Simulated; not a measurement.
# Timings for YbCoGe2: PBE, r²SCAN and more

The system is a crystal of composition YbCoGe2. A relaxation of cell and atoms at the r²SCAN level (8 atoms, 8×8×8 k mesh) finished in 10 min, on 8 threads of an Arm Neoverse V2.

Starting cell: 8 atoms, space group Cmcm, edges of 8.676, 8.676 and 4.129 Å, angles of 90°, 90° and 151.8°, 18.33 Å³ per atom. Relaxations of cell and atoms, run with an electronic-structure code. Settings: an 8×8×8 k mesh.
- PBE (plane waves to 420 eV with PAW; no spin polarisation): 84 s on 8 threads of an Arm Neoverse V1; relaxed volume 18.03 Å³/atom, no gap
- PBEsol (plane waves to 420 eV with PAW; no spin polarisation): 1.7 min on 8 threads of an Arm Neoverse V1; relaxed volume 17.16 Å³/atom, no gap
- r²SCAN (plane waves to 500 eV with PAW; spin-polarised; also populations): 10 min on 8 threads of an Arm Neoverse V2; relaxed volume 17.51 Å³/atom, no gap

No ratio to PBE is drawn for r²SCAN, since the runs differ in hardware and settings.

The r²SCAN run was launched with `dft run input.yaml --threads 8 --pin off --max-ram 14336MiB --backend cpu --events-out ev --progress --plain --runs-dir out`.

Each time is the wall time of a single run on a shared host, where other jobs can slow it. The times of the program are those of a development build of December 2026. With spin, its times can include a search for a lower state. Some runs may not have reached the lowest state. The results hold for the settings shown, and need not be converged.
